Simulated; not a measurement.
# The cost of calculations on CH3FGe

CH3FGe (SMILES [CH2]=[GeH][F]) has 6 atoms, and is taken here as neutral and with spin multiplicity 1. A run at the CCSD(T)/def2-TZVPP level (152 basis functions) finished in 46 s, on 2 threads of an Intel Xeon at 2.5 GHz (Skylake/Cascade Lake). Every run below took under a minute.

Neighbour distances: Ge–F 1.75 Å, Ge–C 1.76 Å, Ge–H 1.52 Å, C–H 1.08 Å. Single points, run with an electronic-structure code. Each run used 2 threads of an Intel Xeon at 2.5 GHz (Skylake/Cascade Lake).
- PBE0 (def2-TZVPD, 158 functions; also forces): 6.3 s; energy −2216.37909 hartree, HOMO–LUMO gap 5.49 eV, dipole 1.91 D
- CCSD(T) (def2-TZVPP, 152 functions; 11 frozen orbitals): 46 s; energy −2215.15527 hartree, correlation energy −0.71137 hartree

No ratio is drawn from the two times, since the runs differ in settings.

Another geometry was used too. Neighbour distances: Ge–F 1.76 Å, Ge–C 1.84 Å, Ge–H 1.53 Å, C–H 1.08 to 1.09 Å. Single point, computed with an electronic-structure code. Settings: def2-SVP (75 functions); no search from other starts. r²SCAN-D4 took 1.6 s on 2 threads of an Intel Xeon at 2.5 GHz (Skylake/Cascade Lake). Result: energy −2216.27062 hartree.

The CCSD(T)/def2-TZVPP run was launched with `dft run input.yaml --threads 2 --pin off --max-ram 4350MiB --events-out events.jsonl --progress --plain --runs-dir runs`.

Times are wall-clock times, each measured once on a host shared with other jobs, which makes it rough. The times of the program are those of a development build of December 2026. Unless noted, its times include a search for a lower state from other starts. The results hold for the settings shown, and need not be converged.
